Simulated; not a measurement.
C3H7FGeO: results and run times by method

C3H7FGeO (SMILES FC1CO[CH]1[GeH3]) has 13 atoms, and is taken here as neutral and with spin multiplicity 1. A run at the CCSD(T)/def2-SVP level (137 basis functions) finished in 1.8 min, on 2 threads of an AMD EPYC (Zen 3). Every run below took under five minutes.

Neighbour distances include: Ge–C 2.00 Å, C–F 1.39 Å, C–O 1.44 to 1.46 Å, C–C 1.54 Å. Single points, run with an electronic-structure code. Hardware for each run: 2 threads of an AMD EPYC (Zen 3).

Method   Basis                       Energy (hartree)  Correlation energy (hartree)  Wall time  Notes
MP2      def2-TZVPP (301 functions)  −2368.64180       −1.24299                      33 s       14 frozen orbitals
CCSD(T)  def2-SVP (137 functions)    −2367.87281       −1.08371                      1.8 min    14 frozen orbitals

No cost ratio is given, since the runs differ in settings.

Another geometry was used too. Neighbour distances include: Ge–C 1.98 Å, C–F 1.37 Å, C–O 1.43 to 1.44 Å, C–C 1.52 to 1.53 Å. Single point, computed with an electronic-structure code. Settings: def2-SVP (137 functions); no search from other starts. r²SCAN-D4 took 6.6 s on 2 threads of an AMD EPYC (Zen 3). Result: energy −2369.89283 hartree, HOMO–LUMO gap 6.51 eV.

The CCSD(T)/def2-SVP run was launched with:
    dft run input.yaml --threads 2 --pin off --max-ram 5220MiB --events-out events.jsonl --progress --plain --runs-dir runs

Each time is the wall time of a single run on a shared host, where other jobs can slow it. The times of the program are those of a development build of December 2026. Unless noted, its times include a search for a lower state from other starts. The results hold for the settings shown, and need not be converged.
